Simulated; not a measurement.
# What r²SCAN and CCSD(T) cost for ZnSiH2Se

ZnSiH2Se has 5 atoms, and is taken here as neutral and with spin multiplicity 1. A run at the CCSD(T)/def2-TZVP level (145 basis functions) finished in 2.1 min, on 1 thread of an Arm Neoverse V1.

Neighbour distances: Si–Se 2.35 Å, Zn–Si 2.42 Å, Se–H 1.43 Å, Si–H 1.50 Å. Single points, computed with an electronic-structure code. Hardware for each run: 1 thread of an Arm Neoverse V1.
- r²SCAN-D4 (def2-SVP, 91 functions; no search from other starts): 4.2 s; energy −4470.93245 hartree
- HF (STO-3G, 47 functions): 3.3 s; energy −4417.54349 hartree

No cost ratio is given, since the runs differ in settings.

Another geometry was used too. Neighbour distances: Si–Se 2.32 Å, Zn–Si 2.66 Å, Se–H 1.48 Å, Si–H 1.53 Å. Single point, computed with an electronic-structure code. Settings: def2-TZVP (145 functions). CCSD(T) (19 frozen orbitals) took 2.1 min on 1 thread of an Arm Neoverse V1. Result: energy −4468.75268 hartree, correlation energy −1.02175 hartree.

The CCSD(T)/def2-TZVP run was launched with `dft run input.yaml --threads 1 --pin off --max-ram 2610MiB --events-out events.jsonl --progress --plain --runs-dir runs`.

Times are wall-clock times, each measured once on a shared host, where other jobs can slow it. The times of the program are those of a development build of December 2026. Unless noted, its times include a search for a lower state from other starts. Results belong to these settings; their convergence is not shown here.
